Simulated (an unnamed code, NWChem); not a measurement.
The cost of calculations on CH5SSi

CH5SSi has 8 atoms, and is taken here with a charge of −1 and with spin multiplicity 1. A run at the CCSD(T)/def2-TZVPPD level (221 basis functions) needed 78 s in the unnamed code, on 2 threads of an Arm Neoverse V1.

Neighbour distances: Si–S 2.23 Å, C–S 1.81 Å, Si–H 1.54 Å, C–H 1.09 to 1.10 Å. Single points, run with the unnamed code. Settings: def2-TZVPPD (221 functions). Hardware for each run: 2 threads of an Arm Neoverse V1.

Method     Energy (hartree)  Correlation energy (hartree)  HOMO–LUMO gap (eV)  Wall time  Notes
PBE-D4     −728.49097        –                             –                   2.8 s
r²SCAN-D4  −728.78342        –                             –                   6.5 s
B3LYP-D4   −728.92232        –                             –                   4.1 s
PBE0-D4    −728.55700        –                             4.00                3.8 s
ωB97M-V    −728.78872        –                             –                   14 s
CCSD(T)    −727.85352        −0.57301                      –                   78 s       11 frozen orbitals

With matching settings and hardware, r²SCAN-D4 took about 2.3 times as long as PBE-D4, ωB97M-V about 5.0 times and CCSD(T) about 28 times.

Another geometry was used too. Neighbour distances: Si–S 2.23 Å, C–S 1.81 Å, Si–H 1.48 to 1.49 Å, C–H 1.09 Å. Single points, run with NWChem 7.3.0.

Method  Basis                      Energy (hartree)  Correlation energy (hartree)  Notes
TPSSh   cc-pVTZ (168 functions)    −728.90419        –                             also forces
B2PLYP  pcseg-2 (168 functions)    −728.56372        –                             11 frozen orbitals
MP2     6-311+G** (112 functions)  −727.65866        −0.39849                      11 frozen orbitals; also forces

No ratio to TPSSh/cc-pVTZ is drawn for B2PLYP/pcseg-2 or MP2/6-311+G**, since the runs differ in hardware or settings.

The CCSD(T)/def2-TZVPPD run was launched with:
    dft run in.yaml --threads 2 --pin off --events-out ev --progress --plain --max-ram 4352MiB

Times are wall-clock times, each measured once on a shared host, where other jobs can slow it. The unnamed code was a development build of December 2026, and later builds may differ in speed. Unless noted, its times include a search for a lower state from other starts. The results hold for the settings shown, and need not be converged.
